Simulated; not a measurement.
# What LDA and B3LYP cost for AlH2S2Br

AlH2S2Br has 6 atoms, and is taken here as neutral and with spin multiplicity 1. A geometry optimisation at the B3LYP/def2-SVP level (96 basis functions) took 63 s, on 2 threads of an Arm Neoverse V2.

Neighbour distances at the start: Al–Br 2.37 Å, Al–S 2.22 to 2.25 Å, S–H 1.45 Å, Al–H 1.54 Å. Geometry optimisation, computed with an electronic-structure code. Settings: def2-SVP (96 functions); unrestricted. B3LYP took 63 s on 2 threads of an Arm Neoverse V2. Result: energy −3613.77334 hartree, dipole 2.24 D.

Neighbour distances at the start: Al–Br 2.37 Å, Al–S 2.22 to 2.25 Å, S–H 1.44 Å, Al–H 1.54 Å. Geometry optimisation, run with an electronic-structure code. Settings: def2-SVP (96 functions); unrestricted. LDA took 39 s on 2 threads of an Arm Neoverse V1. Result: energy −3606.32165 hartree, dipole 2.33 D.

The B3LYP run was launched with `dft run input.yaml --threads 2 --pin off --max-ram 3072MiB --backend cpu --events-out ev --progress --plain --runs-dir out`.

Each time is the wall time of a single run on a shared host, where other jobs can slow it. The program was a development build of December 2026, and later builds may differ in speed. Unless noted, its times include a search for a lower state from other starts. Results belong to these settings; their convergence is not shown here.
